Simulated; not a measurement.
# How long does CCSD(T) take for C2H8GeSi?

C2H8GeSi (SMILES C[CH]1[SiH2][GeH2]1) has 12 atoms, and is taken here as neutral and with spin multiplicity 1. A run at the CCSD(T)/def2-TZVPP level (264 basis functions) took 52 s, on 4 threads of an Intel Xeon 6975P-C (Granite Rapids).

Neighbour distances include: Ge–Si 2.30 Å, Ge–C 2.01 Å, Si–C 1.89 Å, C–C 1.51 Å. Single points, run with an electronic-structure code. Each run used 4 threads of an Intel Xeon 6975P-C (Granite Rapids).

| Method | Basis | Energy (hartree) | Correlation energy (hartree) | HOMO–LUMO gap (eV) | Dipole (D) | Wall time | Notes |
| --- | --- | --- | --- | --- | --- | --- | --- |
| PBE-D4 | def2-TZVPP (264 functions) | −2446.93878 | – | 4.43 | 0.64 | 1.9 s | also forces |
| r²SCAN-D4 | def2-TZVPP (264 functions) | −2447.42972 | – | 4.89 | 0.65 | 3.1 s | also forces |
| B3LYP-D4 | def2-TZVPP (264 functions) | −2447.60267 | – | 5.79 | 0.54 | 3.5 s | also forces |
| PBE0-D4 | def2-TZVPP (264 functions) | −2447.03775 | – | 6.22 | – | 2.3 s |  |
| ωB97X-V | def2-TZVPP (264 functions) | −2447.25506 | – | 10.33 | – | 5.5 s |  |
| B2PLYP | def2-TZVPP (264 functions) | −2446.93992 | – | – | – | 4.0 s | 16 frozen orbitals |
| MP2 | def2-QZVPP (513 functions) | −2445.76126 | −1.03043 | – | – | 19 s | 16 frozen orbitals |
| CCSD(T) | def2-TZVPP (264 functions) | −2445.48916 | −0.81260 | – | – | 52 s | 16 frozen orbitals |

On like hardware and at like settings, r²SCAN-D4/def2-TZVPP took about 1.6 times as long as PBE-D4/def2-TZVPP, and B3LYP-D4/def2-TZVPP about 1.9 times. No ratio to PBE-D4/def2-TZVPP is drawn for the other higher levels, since the runs differ in settings.

The CCSD(T)/def2-TZVPP run was launched with `dft run in.yaml --threads 4 --pin off --events-out ev --progress --plain --max-ram 10444MiB`.

Times are wall-clock times, each measured once on a host shared with other jobs, which makes it rough. The times of the program are those of a development build of December 2026. Unless noted, its times include a search for a lower state from other starts. Results belong to these settings; their convergence is not shown here.
